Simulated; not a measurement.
# The cost of calculations on Si3H5Br

Si3H5Br (SMILES [SiH2]=[SiH][SiH2]Br) has 9 atoms, and is taken here as neutral and with spin multiplicity 1. A run at the CCSD(T)/def2-SVP level (111 basis functions) took 7.2 s, on 2 threads of an Arm Neoverse V2. Every run below took under ten seconds.

Neighbour distances: Si–Br 2.24 Å, Si–Si 2.15 to 2.32 Å, Si–H 1.49 Å. Single points, computed with an electronic-structure code. Each one ran with 2 threads of an Arm Neoverse V2.
- MP2 (def2-TZVPP, 244 functions; 24 frozen orbitals): 6.3 s; energy −3442.77271 hartree, correlation energy −0.63616 hartree
- CCSD(T) (def2-SVP, 111 functions; 24 frozen orbitals): 7.2 s; energy −3442.10730 hartree, correlation energy −0.59331 hartree

No ratio is drawn from the two times, since the runs differ in settings.

Another geometry was used too. Neighbour distances: Si–Br 2.27 Å, Si–Si 2.23 to 2.30 Å, Si–H 1.46 to 1.49 Å. Single point, run with an electronic-structure code. Settings: def2-SVP (111 functions); no search from other starts. r²SCAN-D4 took 2.0 s on 2 threads of an Arm Neoverse V2. Result: energy −3444.94211 hartree.

The CCSD(T)/def2-SVP run was launched with `dft run input.yaml --threads 2 --pin off --max-ram 4350MiB --events-out events.jsonl --progress --plain --runs-dir runs`.

Each time is the wall time of a single run on a shared host, where other jobs can slow it. The program was a development build of December 2026, and later builds may differ in speed. Unless noted, its times include a search for a lower state from other starts. The results hold for the settings shown, and need not be converged.
